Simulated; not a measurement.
Timings for CH3BClISi: HF and r²SCAN

CH3BClISi (SMILES B=C[SiH](Cl)I) has 8 atoms, and is taken here as neutral and with spin multiplicity 1. A run at the r²SCAN-D4/def2-SVP level (105 basis functions) needed 3.9 s, on 2 threads of an Arm Neoverse N1. Every run below took under ten seconds.

Neighbour distances include: Si–I 2.48 Å, Si–Cl 2.02 Å, Si–C 1.87 Å, B–C 1.38 Å. Single points, run with an electronic-structure code. Each run used 2 threads of an Arm Neoverse N1.

Method     Basis                     Energy (hartree)  Wall time  Notes
r²SCAN-D4  def2-SVP (105 functions)  −1111.92577       3.9 s      no search from other starts; core potential
HF         STO-3G (58 functions)     −7654.42773       0.93 s

No cost ratio is given, since the runs differ in settings.

The r²SCAN-D4/def2-SVP run was launched with:
    dft run input.yaml --threads 2 --pin off --max-ram 4350MiB --events-out events.jsonl --progress --plain --runs-dir runs

Each time is the wall time of a single run on a shared host, where other jobs can slow it. The program was a development build of December 2026, and later builds may differ in speed. Unless noted, its times include a search for a lower state from other starts. The results hold for the settings shown, and need not be converged.
